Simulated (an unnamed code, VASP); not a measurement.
# NbInO4: results and run times by method

The system is a crystal of composition NbInO4. A relaxation of cell and atoms at the r²SCAN+rVV10 level (6 atoms, 6×6×4 k mesh) needed 70 s in the unnamed code, on 2 threads of an Intel Xeon at 2.5 GHz (Skylake/Cascade Lake).

Starting cell: 6 atoms, space group P4/mmm, edges of 3.529, 3.529 and 5.118 Å, angles of 90°, 10.62 Å³ per atom. Relaxation of cell and atoms, run with the unnamed code. Further output: fields on a grid. Settings: plane waves to 500 eV with PAW; a 6×6×4 k mesh; no spin polarisation. r²SCAN+rVV10 took 70 s on 2 threads of an Intel Xeon at 2.5 GHz (Skylake/Cascade Lake). Result: relaxed volume 10.60 Å³/atom, gap 0.72 eV.

The cell is the same as at the start above. Single point with forces, stress and fields on a grid, run with VASP 6.6.1. Settings: plane waves to 600 eV with PAW (In_d, Nb_sv, O); a 6×6×4 k mesh; no spin polarisation; PBEsol with 1 MPI rank on an Intel Xeon. Result: gap 0.13 eV, pressure 0.0 GPa, largest force 0.027 eV/Å.

The r²SCAN+rVV10 run was launched with `dft run input.yaml --threads 2 --pin off --max-ram 2211MiB --backend cpu --events-out ev --progress --plain --runs-dir out`.

Each time is the wall time of a single run on a shared host, where other jobs can slow it. The unnamed code was a development build of December 2026, and later builds may differ in speed. Gaps are read on the k mesh, which can miss the band edges. Results belong to these settings; their convergence is not shown here.
